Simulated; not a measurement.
# CH3GeMg: results and run times by method

CH3GeMg has 6 atoms, and is taken here as neutral and with spin multiplicity 2. A run at the CCSD(T)/def2-SVP level (79 basis functions) took 25 s, on 1 thread of an Arm Neoverse V1. Every run below took under a minute.

Neighbour distances include: Mg–Ge 2.82 Å, Ge–C 1.91 Å, Mg–C 2.28 Å, Ge–H 1.72 Å. Single points, computed with an electronic-structure code. Settings: unrestricted. Each one ran with 1 thread of an Arm Neoverse V1.
- PBE0 (def2-TZVPD, 153 functions; also forces): 16 s; energy −2316.52418 hartree, dipole 1.30 D
- MP2 (def2-TZVPP, 153 functions; 11 frozen orbitals): 15 s; energy −2315.14261 hartree, correlation energy −0.60056 hartree
- CCSD(T) (def2-SVP, 79 functions; 11 frozen orbitals): 25 s; energy −2314.58554 hartree, correlation energy −0.42617 hartree

No ratio to PBE0/def2-TZVPD is drawn for MP2/def2-TZVPP or CCSD(T)/def2-SVP, since the runs differ in settings.

The CCSD(T)/def2-SVP run was launched with `dft run input.yaml --threads 1 --pin off --max-ram 2610MiB --events-out events.jsonl --progress --plain --runs-dir runs`.

Each time is the wall time of a single run on a host shared with other jobs, which makes it rough. The program was a development build of December 2026, and later builds may differ in speed. Unless noted, its times include a search for a lower state from other starts. Results belong to these settings; their convergence is not shown here.
